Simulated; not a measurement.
# How long does CCSD(T) take for CH5F2MoNO2?

CH5F2MoNO2 (SMILES C[N]=[Mo]([OH])([OH])([F])[F]) has 12 atoms, and is taken here as neutral and with spin multiplicity 1. A run at the CCSD(T)/def2-SVP level (140 basis functions) took 68 s, on 4 threads of an Arm Neoverse V1.

Neighbour distances include: Mo–F 1.86 to 1.91 Å, Mo–O 1.87 to 1.89 Å, Mo–N 1.69 Å, C–N 1.41 Å. Single points, run with an electronic-structure code. Settings: core potential. Hardware for each run: 4 threads of an Arm Neoverse V1.

| Method | Basis | Energy (hartree) | Correlation energy (hartree) | HOMO–LUMO gap (eV) | Dipole (D) | Wall time | Notes |
| --- | --- | --- | --- | --- | --- | --- | --- |
| LDA | def2-TZVPP (312 functions) | −511.35362 | – | 3.20 | – | 2.5 s |  |
| BLYP-D4 | def2-TZVPP (312 functions) | −514.54877 | – | 3.21 | – | 3.8 s |  |
| B97M-V | def2-TZVPP (312 functions) | −514.47806 | – | 3.66 | – | 19 s |  |
| r²SCAN-D4 | def2-TZVPP (312 functions) | −514.44508 | – | 3.56 | 4.08 | 9.5 s | also forces |
| CAM-B3LYP-D4 | def2-TZVPP (312 functions) | −514.40810 | – | 7.98 | – | 7.5 s |  |
| HSE06-D4 | def2-TZVPP (312 functions) | −514.09621 | – | 4.69 | – | 7.0 s |  |
| PBE0-D4 | def2-TZVPP (312 functions) | −514.11674 | – | 5.48 | – | 6.5 s |  |
| B2PLYP | def2-TZVPP (312 functions) | −514.23445 | – | – | – | 16 s | 6 frozen orbitals |
| MP2 | def2-TZVPP (312 functions) | −513.63180 | −1.98675 | – | – | 11 s | 6 frozen orbitals |
| RPA@PBE | def2-TZVPP (312 functions) | −514.41653 | −2.89795 | – | – | 16 s | 6 frozen orbitals |
| CCSD(T) | def2-SVP (140 functions) | −512.59512 | −1.53994 | – | – | 68 s | 6 frozen orbitals |

On like hardware and at like settings, B2PLYP/def2-TZVPP took about 6.5 times as long as LDA/def2-TZVPP, MP2/def2-TZVPP about 4.5 times and RPA@PBE/def2-TZVPP about 6.5 times. No ratio to LDA/def2-TZVPP is drawn for r²SCAN-D4/def2-TZVPP or CCSD(T)/def2-SVP, since the runs differ in settings.

The CCSD(T)/def2-SVP run was launched with `dft run in.yaml --threads 4 --pin off --events-out ev --progress --plain --max-ram 11315MiB`.

Each time is the wall time of a single run on a shared host, where other jobs can slow it. The times of the program are those of a development build of December 2026. Unless noted, its times include a search for a lower state from other starts. Results belong to these settings; their convergence is not shown here.
